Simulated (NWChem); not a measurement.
# C2H2ClF2: results and run times by method

C2H2ClF2 (SMILES F[C](F)CCl) has 7 atoms, and is taken here as neutral and with spin multiplicity 2. A run at the B3LYP/6-311G** level (110 basis functions) needed 35 s in NWChem, on 1 thread of an Intel Xeon 6975P-C (Granite Rapids). Every run below took under five minutes.

Neighbour distances: C–Cl 1.91 Å, C–F 1.33 Å, C–C 1.43 Å, C–H 1.09 Å. Single points with forces, run with NWChem 7.3.0. Settings: unrestricted. Each one ran with 1 thread of an Intel Xeon 6975P-C (Granite Rapids).

| Method | Basis | Energy (hartree) | Dipole (D) | Wall time |
| --- | --- | --- | --- | --- |
| HF | 3-21G (53 functions) | −731.52037 | 2.98 | 3.3 s |
| B3LYP | 6-311G** (110 functions) | −737.33884 | 2.44 | 35 s |
| CAM-B3LYP | 6-311G** (110 functions) | −737.24904 | 2.47 | 93 s |

No ratio to HF/3-21G is drawn for B3LYP/6-311G** or CAM-B3LYP/6-311G**, since the runs differ in settings.

The B3LYP/6-311G** run was launched with `nwchem mol.nw > mol.out`.

Times are wall-clock times, each measured once on a shared host, where other jobs can slow it. Results belong to these settings; their convergence is not shown here.
